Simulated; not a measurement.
# How long does CCSD(T) take for Si3H4?

Si3H4 has 7 atoms, and is taken here as neutral and with spin multiplicity 1. A run at the CCSD(T)/def2-TZVPP level (182 basis functions) took 26 s, on 2 threads of an Arm Neoverse V1. Every run below took under a minute.

Neighbour distances: Si–Si 2.21 Å, Si–H 1.56 to 1.65 Å. Single points, run with an electronic-structure code. Settings: def2-TZVPP (182 functions). Hardware for each run: 2 threads of an Arm Neoverse V1.
- PBE-D4: 2.1 s; energy −870.35499 hartree
- r²SCAN-D4: 4.9 s; energy −870.70696 hartree
- B3LYP-D4: 2.8 s; energy −870.85824 hartree
- PBE0-D4: 3.0 s; energy −870.42717 hartree, HOMO–LUMO gap 4.98 eV
- ωB97M-V: 11 s; energy −870.71329 hartree
- CCSD(T) (15 frozen orbitals): 26 s; energy −869.43300 hartree, correlation energy −0.43849 hartree

With matching settings and hardware, r²SCAN-D4 took about 2.4 times as long as PBE-D4, ωB97M-V about 5.1 times and CCSD(T) about 13 times.

The CCSD(T) run was launched with `dft run in.yaml --threads 2 --pin off --events-out ev --progress --plain --max-ram 4352MiB`.

Each time is the wall time of a single run on a host shared with other jobs, which makes it rough. The times of the program are those of a development build of December 2026. Unless noted, its times include a search for a lower state from other starts. Results belong to these settings; their convergence is not shown here.
